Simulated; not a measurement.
# How long does CCSD(T) take for C3H3AuO?

C3H3AuO has 8 atoms, and is taken here as neutral and with spin multiplicity 1. A run at the CCSD(T)/def2-TZVP level (182 basis functions) finished in 97 s, on 4 threads of an Arm Neoverse V1, building on an earlier run. Every run below took under five minutes.

Neighbour distances: Au–C 1.99 to 2.03 Å, C–O 1.13 Å, C–C 1.34 Å, C–H 1.10 Å. Single points, run with an electronic-structure code. Settings: def2-TZVP (182 functions); no search from other starts; core potential; started from an earlier run. Each one ran with 4 threads of an Arm Neoverse V1.

| Method | Energy (hartree) | Correlation energy (hartree) | HOMO–LUMO gap (eV) | Dipole (D) | Wall time | Notes |
| --- | --- | --- | --- | --- | --- | --- |
| PBE-D4 | −326.97489 | – | 3.22 | – | 1.5 s |  |
| B97M-V | −327.11294 | – | 3.49 | – | 6.5 s |  |
| r²SCAN-D4 | −327.10776 | – | 3.54 | – | 3.2 s |  |
| HF | −325.06211 | – | 10.32 | – | 1.1 s |  |
| CAM-B3LYP-D4 | −327.01636 | – | 7.34 | – | 2.3 s |  |
| LC-ωPBE | −327.02680 | – | 9.80 | – | 2.2 s |  |
| PBE0-D4 | −326.92365 | – | 5.07 | 2.11 | 2.9 s | also forces |
| PBE-QIDH | −326.69966 | – | – | – | 3.9 s | 4 frozen orbitals |
| RPA@PBE | −326.65094 | −1.65809 | – | – | 3.7 s | 4 frozen orbitals |
| CCSD(T) | −326.23299 | −1.17088 | – | – | 97 s | 4 frozen orbitals |

No ratio to PBE-D4 is drawn for the higher levels, because of different settings or a start from an earlier run.

The CCSD(T) run was launched with `dft run in.yaml --threads 4 --pin off --events-out ev --progress --plain --max-ram 3916MiB`.

Times are wall-clock times, each measured once on a shared host, where other jobs can slow it. The times of the program are those of a development build of December 2026. Results belong to these settings; their convergence is not shown here.
